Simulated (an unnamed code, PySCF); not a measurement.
# How long does PBE0-DH take for C2H6N2?

C2H6N2 (SMILES N[CH]C=[NH2+]) has 10 atoms, and is taken here with a charge of +1 and with spin multiplicity 2. A run at the PBE0-DH/cc-pVDZ level (86 basis functions) needed 5.5 s in the unnamed code, on 2 threads of an Intel Xeon Platinum 8375C (Ice Lake).

Neighbour distances: C–N 1.33 Å, C–C 1.40 Å, N–H 1.01 to 1.02 Å, C–H 1.09 Å. Single points, computed with PySCF 2.14.0 (with in-house routines). Settings: def2-TZVP (160 functions); unrestricted; density fitting. Each one ran with 1 thread of an AMD EPYC 7B13 (Zen 3).

| Method | Energy (hartree) |
| --- | --- |
| r²SCAN-D3(BJ) | −189.02725 |
| PBE0-D3(BJ) | −188.91723 |

Another geometry was used too. Neighbour distances: C–N 1.40 Å, C–C 1.33 Å, N–H 1.01 Å, C–H 1.08 Å. Single point with forces, computed with the unnamed code. Settings: cc-pVDZ (86 functions); unrestricted. PBE0-DH (4 frozen orbitals) took 5.5 s on 2 threads of an Intel Xeon Platinum 8375C (Ice Lake). Result: energy −188.81016 hartree.

The PBE0-DH/cc-pVDZ run was launched with `dft run in.yaml --threads 2 --pin off --events-out ev --progress --plain --max-ram 4352MiB`.

Each time is the wall time of a single run on a host shared with other jobs, which makes it rough. The times of the unnamed code are those of a development build of December 2026. Unless noted, its times include a search for a lower state from other starts. Results belong to these settings; their convergence is not shown here.
